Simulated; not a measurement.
# C3H9FOSn: results and run times by method

C3H9FOSn (SMILES CC(C)[O][SnH2][F]) has 15 atoms, and is taken here as neutral and with spin multiplicity 1. A run at the CCSD(T)/def2-TZVPP level (331 basis functions) needed 26 s, on one NVIDIA H100 GPU and 2 threads of an AMD EPYC 7R13 (Zen 3).

Neighbour distances include: Sn–F 1.92 Å, Sn–O 1.94 Å, C–O 1.42 Å, C–C 1.51 to 1.52 Å. Single points, run with an electronic-structure code. Settings: core potential. Hardware for each run: one NVIDIA H100 GPU and 2 threads of an AMD EPYC 7R13 (Zen 3).

| Method | Basis | Energy (hartree) | Correlation energy (hartree) | HOMO–LUMO gap (eV) | Dipole (D) | Wall time | Notes |
| --- | --- | --- | --- | --- | --- | --- | --- |
| PBE-D4 | def2-TZVPP (331 functions) | −508.91841 | – | 4.89 | 2.06 | 13 s | also forces |
| r²SCAN-D4 | def2-TZVPP (331 functions) | −509.19068 | – | 5.54 | 2.15 | 12 s | also forces |
| PBE0-D4 | def2-TZVPP (331 functions) | −508.94760 | – | 7.38 | – | 11 s |  |
| ωB97M-V | def2-TZVPP (331 functions) | −509.09017 | – | 11.34 | 2.24 | 9.5 s | also forces |
| ωB97X-V | def2-TZVPP (331 functions) | −509.15284 | – | 11.76 | – | 12 s |  |
| B2PLYP | def2-TZVPP (331 functions) | −508.83281 | – | – | – | 13 s | 9 frozen orbitals |
| MP2 | def2-QZVPP (637 functions) | −508.30446 | −1.63617 | – | – | 17 s | 9 frozen orbitals |
| CCSD(T) | def2-TZVPP (331 functions) | −508.07985 | −1.42887 | – | – | 26 s | 9 frozen orbitals |

No ratio to PBE-D4/def2-TZVPP is drawn for the higher levels, because of different settings or a GPU on a shared host.

The CCSD(T)/def2-TZVPP run was launched with `dft run in.yaml --threads 2 --pin off --events-out ev --progress --plain --max-ram 32768MiB --backend cuda --devices 0, --max-vram 18GiB`.

Times are wall-clock times, each measured once on a host shared with other jobs, which makes it rough. Other jobs may have used the GPU too. The program was a development build of December 2026, and later builds may differ in speed. Unless noted, its times include a search for a lower state from other starts. The results hold for the settings shown, and need not be converged.
